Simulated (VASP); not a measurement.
# What PBE and r²SCAN cost for KCu4I

The system is a crystal of composition KCu4I. A run at the r²SCAN level (6 atoms, 6×6×6 k mesh) finished in 15 min in VASP, with 1 MPI rank on an Intel Xeon.

Cell: 6 atoms, space group P4/mmm, edges of 4.799, 4.799 and 6.061 Å, angles of 90°, 23.26 Å³ per atom. Single points with forces and stress, run with VASP 6.6.1. Settings: a 6×6×6 k mesh; no spin polarisation.

| Method | Basis | Gap (eV) | Pressure (GPa) | Largest force (eV/Å) | Wall time | Hardware | Notes |
| --- | --- | --- | --- | --- | --- | --- | --- |
| PBE | PAW (Cu, I, K_sv), 600 eV | none | 0.1 | 0.007 | 3.7 min | 1 MPI rank, AMD EPYC (Zen 5) |  |
| r²SCAN | PAW (Cu, I, K_sv), 660 eV | none | −1.7 | 0.025 | 15 min | 1 MPI rank, Intel Xeon | also fields on a grid |

No ratio is drawn from the two times, since the runs differ in hardware and settings. The time of r²SCAN includes a first step with PBE, which took 5.1 min.

Each step of the r²SCAN run was launched with `mpirun -np 1 vasp_std > vasp.out`.

Times are wall-clock times, each measured once on a shared host, where other jobs can slow it. The results hold for the settings shown, and need not be converged.
